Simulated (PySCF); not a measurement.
# What revPBE and PBE0 cost for C6H11N

C6H11N (SMILES C#CC(C)NCC) has 18 atoms, and is taken here as neutral and with spin multiplicity 1. A TDDFT calculation at the PBE0/def2-SVPD level (228 basis functions) took 29 s in PySCF, on 1 thread of an AMD EPYC 7B13 (Zen 3). Every run below took under a minute.

Neighbour distances: C–N 1.45 to 1.46 Å, C–C 1.20 to 1.53 Å, N–H 1.02 Å, C–H 1.05 to 1.10 Å. TDDFT calculations with polarisability, computed with PySCF 2.14.0 (with in-house routines). Settings: density fitting. Each run used 1 thread of an AMD EPYC 7B13 (Zen 3).

| Method | Basis | Lowest singlet excitation (eV) | HOMO–LUMO gap (eV) | Wall time | Notes |
| --- | --- | --- | --- | --- | --- |
| revPBE | def2-SVP (153 functions) | 5.32 | 5.17 | 14 s | 6 singlets; continuum solvent, water |
| PBE0 | def2-SVPD (228 functions) | 5.96 | 7.19 | 29 s | 6 singlets and 2 triplets |

No cost ratio is given, since the runs differ in settings.

Each time is the wall time of a single run on a shared host, where other jobs can slow it. Results belong to these settings; their convergence is not shown here.
